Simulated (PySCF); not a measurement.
# The cost of calculations on CH5Si

CH5Si has 7 atoms, and is taken here with a charge of +1 and with spin multiplicity 3, which need not be its ground state. A run at the CCSD(T)/ma-def2-TZVP level (106 basis functions) took 2.1 min in PySCF, on 1 thread of an Arm Neoverse V1. Every run below took under five minutes.

Neighbour distances: Si–C 1.88 Å, Si–H 1.50 Å, C–H 1.10 Å. Single points, run with PySCF 2.14.0 (with in-house routines). Settings: ma-def2-TZVP (106 functions); unrestricted. Each run used 1 thread of an Arm Neoverse V1.

| Method | Energy (hartree) | Correlation energy (hartree) | Wall time | Notes |
| --- | --- | --- | --- | --- |
| HF | −329.30255 | – | 0.86 s | density fitting |
| B3LYP-D3(BJ) | −330.17735 | – | 3.0 s | density fitting |
| MP2 | −329.54209 | −0.23953 | 3.4 s | 6 frozen orbitals |
| CCSD(T) | −329.59483 | −0.29227 | 2.1 min | 6 frozen orbitals |

On like hardware and at like settings, CCSD(T) took about 36 times as long as MP2. MP2 gives 82 % of the correlation energy of CCSD(T).

Times are wall-clock times, each measured once on a shared host, where other jobs can slow it. Results belong to these settings; their convergence is not shown here.
